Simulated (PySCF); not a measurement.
# C5H5FSe at 2 levels of theory: results, times and hardware

C5H5FSe (SMILES C=C[Se]C1C=C1F) has 12 atoms, and is taken here as neutral and with spin multiplicity 1. An NMR calculation at the PBE0/pcSseg-1 level (168 basis functions) needed 12 s in PySCF, on 1 thread of an AMD EPYC 9R45 (Zen 5).

Neighbour distances: C–Se 1.90 to 1.98 Å, C–F 1.31 Å, C–C 1.30 to 1.52 Å, C–H 1.06 to 1.09 Å. NMR calculation, computed with PySCF 2.14.0 (with in-house routines). Settings: pcSseg-1 (168 functions); density fitting. PBE0 took 12 s on 1 thread of an AMD EPYC 9R45 (Zen 5). Result: mean C shielding 76.9 ppm, mean H shielding 26.37 ppm, HOMO–LUMO gap 5.71 eV.

Another geometry was used too. Neighbour distances: C–Se 1.89 to 1.95 Å, C–F 1.31 Å, C–C 1.29 to 1.53 Å, C–H 1.07 to 1.09 Å. Single point, run with PySCF 2.14.0 (with in-house routines). Settings: def2-SVP (141 functions); density fitting. BP86 took 9.5 s on 1 thread of an AMD EPYC 9R45 (Zen 5). Result: energy −2694.55404 hartree, HOMO–LUMO gap 3.85 eV, dipole 1.79 D.

Each time is the wall time of a single run on a shared host, where other jobs can slow it. The results hold for the settings shown, and need not be converged.
